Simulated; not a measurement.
# C2H3GeNa: results and run times by method

C2H3GeNa has 7 atoms, and is taken here as neutral and with spin multiplicity 1. A run at the r²SCAN-D4/def2-SVP level (90 basis functions) finished in 2.3 s, on 2 threads of an Arm Neoverse V1. Every run below took under ten seconds.

Neighbour distances include: Na–Ge 2.82 Å, Ge–C 1.82 Å, Na–C 2.52 Å, C–C 1.32 Å. Single points, computed with an electronic-structure code. Each run used 2 threads of an Arm Neoverse V1.
- r²SCAN-D4 (def2-SVP, 90 functions; no search from other starts): 2.3 s; energy −2316.74711 hartree
- HF (STO-3G, 40 functions): 0.18 s; energy −2287.95686 hartree

No cost ratio is given, since the runs differ in settings.

The r²SCAN-D4/def2-SVP run was launched with `dft run input.yaml --threads 2 --pin off --max-ram 4350MiB --events-out events.jsonl --progress --plain --runs-dir runs`.

Times are wall-clock times, each measured once on a shared host, where other jobs can slow it. The times of the program are those of a development build of December 2026. Unless noted, its times include a search for a lower state from other starts. The results hold for the settings shown, and need not be converged.
